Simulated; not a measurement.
The cost of calculations on In15CP16

The system is a supercell of composition In15CP16 with a charge of +1 per cell. A run at the HSE06 level (32 atoms, 1×1×1 shifted k mesh) took 27 s, on 8 threads of an Intel Xeon 6975P-C (Granite Rapids), building on an earlier run. Every run below took under a minute.

Cell: 32 atoms, edges of 10.233 Å, angles of 109.5°, 25.78 Å³ per atom. Single points with forces, computed with an electronic-structure code. Settings: a 1×1×1 shifted k mesh; no spin polarisation. Each run used 8 threads of an Intel Xeon 6975P-C (Granite Rapids).

Method  Basis                         Gap (eV)  Largest force (eV/Å)  Wall time  Notes
PBE     PAW (an earlier set), 550 eV  1.18      0.006                 3.5 s
r²SCAN  PAW (an earlier set), 500 eV  1.41      0.093                 5.0 s
HSE06   PAW (an earlier set), 420 eV  –         0.067                 27 s       started from an earlier run; also populations and analysis of states

No ratio to PBE is drawn for r²SCAN or HSE06, since the runs differ in settings. At one k point in this cell, the results of HSE06 may be off.

The HSE06 run was launched with:
    dft run input.yaml --threads 8 --pin off --max-ram 19783MiB --backend cpu --events-out ev --progress --plain --runs-dir out

Times are wall-clock times, each measured once on a host shared with other jobs, which makes it rough. The program was a development build of December 2026, and later builds may differ in speed. Gaps lie between the cell's highest filled and lowest empty level on the k mesh. The 1×1×1 mesh is coarse, and a denser one would cost more. The results hold for the settings shown, and need not be converged.
